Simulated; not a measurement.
# GaAl15Sb16: results and run times by method

The system is a periodic cell of composition GaAl15Sb16. A run at the HSE06 level (64 atoms, 1×1×1 k mesh) finished in 31 s, on one NVIDIA GB200 GPU and 8 threads of an Arm Neoverse V2. Every run below took under a minute.

Cell: 64 atoms, edges of 12.308 Å, angles of 90°, 29.13 Å³ per atom. Single point with forces, populations and analysis of states, run with an electronic-structure code. Settings: plane waves to 420 eV with PAW; a 1×1×1 k mesh; no spin polarisation. HSE06 took 31 s on one NVIDIA GB200 GPU and 8 threads of an Arm Neoverse V2. Result: gap 1.77 eV, largest force 0.050 eV/Å.

Starting cell: 64 atoms, edges of 12.309 Å, angles of 90°, 29.14 Å³ per atom. Relaxation of the atoms and part of the cell, run with an electronic-structure code. Further output: populations. Settings: plane waves to 420 eV with PAW; a 1×1×1 shifted k mesh; no spin polarisation; symmetry off. PBEsol took 5.0 s on one NVIDIA GB200 GPU and 8 threads of an Arm Neoverse V2. Result: relaxed volume 29.13 Å³/atom, gap 1.46 eV.

The HSE06 run was launched with `dft run in.yaml --threads 8 --pin off --max-ram 118750MiB --runs-dir r --events-out ev --progress --plain --backend cuda --devices 0, --max-vram 170GiB`.

Each time is the wall time of a single run on a shared host, where other jobs can slow it. Other jobs may have used the GPU too. The times of the program are those of a development build of December 2026. Gaps are read on the k mesh, which can miss the band edges. Results belong to these settings; their convergence is not shown here.
